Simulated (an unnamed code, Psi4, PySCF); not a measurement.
# C3H4 at 27 levels of theory: results, times and hardware

C3H4 has 7 atoms, and is taken here as neutral and with spin multiplicity 1. A run at the CCSDT(Q)/cc-pVTZ level (146 basis functions) needed 48 s in the unnamed code, on one NVIDIA H100 GPU and 2 threads of an AMD EPYC 7R13 (Zen 3).

Neighbour distances: C–C 1.22 to 1.46 Å, C–H 1.07 to 1.09 Å. Single points, run with the unnamed code.

| Method | Basis | Energy (hartree) | Correlation energy (hartree) | HOMO–LUMO gap (eV) | Dipole (D) | Wall time | Hardware | Notes |
| --- | --- | --- | --- | --- | --- | --- | --- | --- |
| PBE | cc-pVTZ (146 functions) | −116.53234 | – | 6.63 | – | 7.5 s | 1 × NVIDIA H100 + 2 threads, AMD EPYC 7R13 (Zen 3) |  |
| revPBE | cc-pVTZ (146 functions) | −116.66331 | – | – | – | 5.5 s | 1 × NVIDIA H100 + 2 threads, AMD EPYC 7R13 (Zen 3) |  |
| B97M-V | cc-pVTZ (146 functions) | −116.69569 | – | – | – | 8.0 s | 1 × NVIDIA H100 + 2 threads, AMD EPYC 7R13 (Zen 3) |  |
| r²SCAN | cc-pVTZ (146 functions) | −116.61842 | – | – | 0.90 | 4.6 s | 1 × NVIDIA H100 + 2 threads, AMD EPYC 7R13 (Zen 3) | also forces |
| HF | cc-pVTZ (146 functions) | −115.90631 | – | – | – | 2.8 s | 1 thread, AMD EPYC 7R13 (Zen 3) | unrestricted |
| B3LYP | cc-pVTZ (146 functions) | −116.70287 | – | – | – | 3.5 s | 1 × NVIDIA H100 + 2 threads, AMD EPYC 7R13 (Zen 3) |  |
| HSE06 | cc-pVTZ (146 functions) | −116.53708 | – | – | – | 6.5 s | 1 × NVIDIA H100 + 2 threads, AMD EPYC 7R13 (Zen 3) |  |
| r²SCANh | cc-pVTZ (146 functions) | −116.61259 | – | – | – | 3.9 s | 1 × NVIDIA H100 + 2 threads, AMD EPYC 7R13 (Zen 3) |  |
| PBE-QIDH | cc-pVTZ (146 functions) | −116.52581 | – | – | – | 8.0 s | 1 × NVIDIA H100 + 2 threads, AMD EPYC 7R13 (Zen 3) | 3 frozen orbitals |
| RPA@PBE | cc-pVTZ (146 functions) | −116.67477 | −0.79381 | – | – | 5.5 s | 1 × NVIDIA H100 + 2 threads, AMD EPYC 7R13 (Zen 3) | 3 frozen orbitals |
| SC-NEVPT2(8,8) | cc-pVTZ (146 functions) | −116.36919 | – | – | – | 8.0 s | 1 × NVIDIA H100 + 2 threads, AMD EPYC 7R13 (Zen 3) | frozen core |
| CCSD(T) | cc-pVTZ (146 functions) | −116.43535 | −0.52904 | – | – | 3.4 s | 1 × NVIDIA H100 + 5 threads, AMD EPYC 7R13 (Zen 3) | 3 frozen orbitals |
| CCSD(T) | cc-pVQZ (285 functions) | −116.46865 | −0.55490 | – | – | 8.0 s | 1 × NVIDIA H100 + 2 threads, AMD EPYC 7R13 (Zen 3) | 3 frozen orbitals |
| BCCD(T) | cc-pVTZ (146 functions) | −116.43544 | −0.52913 | – | – | 7.0 s | 1 × NVIDIA H100 + 2 threads, AMD EPYC 7R13 (Zen 3) | 3 frozen orbitals |
| CCSDT(Q) | cc-pVTZ (146 functions) | −116.43705 | −0.53074 | – | – | 48 s | 1 × NVIDIA H100 + 2 threads, AMD EPYC 7R13 (Zen 3) | 3 frozen orbitals |
| CCSDTQ | 6-31G (35 functions) | −116.12946 | −0.30740 | – | – | 12 s | 1 × NVIDIA H100 + 2 threads, AMD EPYC 7R13 (Zen 3) | 3 frozen orbitals |
| full CI | STO-3G (19 functions) | −114.68125 | – | – | – | 15 s | 1 × NVIDIA H100 + 2 threads, AMD EPYC 7R13 (Zen 3) | 3 frozen orbitals |

No ratio to PBE/cc-pVTZ is drawn for the higher levels, because of different hardware or settings or a GPU on a shared host. CCSDT(Q)/cc-pVTZ lies 1.70 millihartree below CCSD(T)/cc-pVTZ.

Another geometry was used too. Neighbour distances: C–C 1.20 to 1.45 Å, C–H 1.06 to 1.09 Å. Single points, computed with Psi4 1.11. Settings: def2-SVPD (92 functions).

| Method | Energy (hartree) | Correlation energy (hartree) | HOMO–LUMO gap (eV) | Dipole (D) | Notes |
| --- | --- | --- | --- | --- | --- |
| PBE | −116.40877 | – | 6.68 | 0.84 |  |
| r²SCAN | −116.49058 | – | 7.35 | 0.85 | also forces |
| HF | −115.78378 | – | 13.14 | 0.74 | also forces |
| PBE0 | −116.42287 | – | 8.57 | 0.81 | also forces |
| DSD-PBEP86 | −116.31322 | – | – | – | 3 frozen orbitals; density fitting for correlation |
| MP2 | −116.19649 | −0.41271 | – | – | 3 frozen orbitals |
| MP3 | −116.21861 | −0.43483 | – | – | 3 frozen orbitals |
| CCSD(T) | −116.24195 | −0.45817 | – | – | 3 frozen orbitals |

MP2 gives 90 % of the correlation energy of CCSD(T).

Neighbour distances at the start: C–C 1.22 to 1.46 Å, C–H 1.08 to 1.11 Å. Geometry optimisations, computed with the unnamed code.

| Method | Basis | Energy (hartree) | Dipole (D) | Wall time | Hardware | Notes |
| --- | --- | --- | --- | --- | --- | --- |
| PBE-D4 | def2-SVP (62 functions) | −116.40742 | 0.81 | 3.1 s | 2 threads, Arm Neoverse V2 |  |
| r²SCAN-D4 | def2-TZVPP (149 functions) | −116.62216 | 0.89 | 12 s | 4 threads, Intel Xeon Platinum 8259CL (Cascade Lake) |  |
| B3LYP-D4 | def2-TZVPP (149 functions) | −116.71153 | 0.83 | 12 s | 4 threads, Intel Xeon Platinum 8259CL (Cascade Lake) |  |
| B2PLYP | def2-TZVPP (149 functions) | −116.59250 | – | 20 s | 4 threads, Arm Neoverse V2 | 3 frozen orbitals |

No ratio to PBE-D4/def2-SVP is drawn for r²SCAN-D4/def2-TZVPP, B3LYP-D4/def2-TZVPP or B2PLYP/def2-TZVPP, since the runs differ in hardware and settings.

Another geometry was used too. Neighbour distances: C–C 1.21 to 1.45 Å, C–H 1.07 to 1.10 Å. Single points, computed with PySCF 2.14.0 (with in-house routines). Settings: def2-TZVP (117 functions); density fitting. Each one ran with 1 thread of an AMD EPYC 7B13 (Zen 3).

| Method | Energy (hartree) | HOMO–LUMO gap (eV) | Dipole (D) |
| --- | --- | --- | --- |
| PBE-D3(BJ) | −116.53780 | 6.64 | 0.86 |
| r²SCAN-D3(BJ) | −116.62042 | 7.19 | 0.87 |
| HF | −115.90890 | 14.25 | 0.77 |
| B3LYP-D3(BJ) | −116.71038 | 8.39 | 0.82 |

No ratio to PBE-D3(BJ) is drawn for r²SCAN-D3(BJ) or B3LYP-D3(BJ), because of different settings or a very short run.

The CCSDT(Q)/cc-pVTZ run was launched with `dft run in.yaml --threads 2 --pin off --events-out ev --progress --plain --max-ram 49920MiB --backend cuda --devices 0, --max-vram 37GiB`.

Times are wall-clock times, each measured once on a shared host, where other jobs can slow it. Other jobs may have used the GPU too. The times of the unnamed code are those of a development build of December 2026. Unless noted, its times include a search for a lower state from other starts. The results hold for the settings shown, and need not be converged.
